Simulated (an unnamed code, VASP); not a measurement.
# LiIn16P16: results and run times by method

The system is a supercell of composition LiIn16P16 with a charge of +1 per cell. A run at the PBE0 level (33 atoms, 1×1×1 k mesh) needed 5.3 min in VASP, on one NVIDIA H100 GPU and 4 MPI ranks on an AMD EPYC 7R13 (Zen 3).

Cell: 33 atoms, edges of 10.233 Å, angles of 109.5°, 25.00 Å³ per atom. Single points with forces and stress, computed with VASP 6.6.1. Settings: plane waves to 650 eV with PAW (In_d, Li_sv, P); a 1×1×1 k mesh; no spin polarisation.

| Method | Largest force (eV/Å) | Wall time | Hardware | Notes |
| --- | --- | --- | --- | --- |
| PBE | 0.015 | 6.2 min | 1 MPI rank, Intel Xeon (Emerald Rapids) |  |
| PBE0 | 0.039 | 5.3 min | 1 × NVIDIA H100 + 4 MPI ranks, AMD EPYC 7R13 (Zen 3) | PRECFOCK = Fast; also fields on a grid |

No ratio is drawn from the two times, since the runs differ in hardware and settings. The time of PBE0 includes a first step with PBE, which took 86 s. A busy host probably lengthened the run of PBE0.

Cell: 33 atoms, edges of 10.233 Å, angles of 109.5°, 25.00 Å³ per atom. Its atoms' positions may differ from those above. Single points with forces, run with the unnamed code. Settings: no spin polarisation. Hardware for each run: one NVIDIA H100 GPU and 2 threads of an AMD EPYC 7R13 (Zen 3).

| Method | Basis | k mesh | Gap (eV) | Largest force (eV/Å) |
| --- | --- | --- | --- | --- |
| PBE | PAW (an earlier set), 420 eV | 2×2×2 shifted | 2.13 | 0.022 |
| r²SCAN | PAW (an earlier set), 500 eV | 1×1×1 shifted | 2.49 | 0.037 |

Each step of the PBE0 run was launched with `mpirun -np 4 vasp_gam > vasp.out`.

Times are wall-clock times, each measured once on a shared host, where other jobs can slow it. Other jobs may have used the GPU too. Gaps lie between the cell's highest filled and lowest empty level on the k mesh. The 1×1×1 mesh is coarse, and a denser one would cost more. Results belong to these settings; their convergence is not shown here.
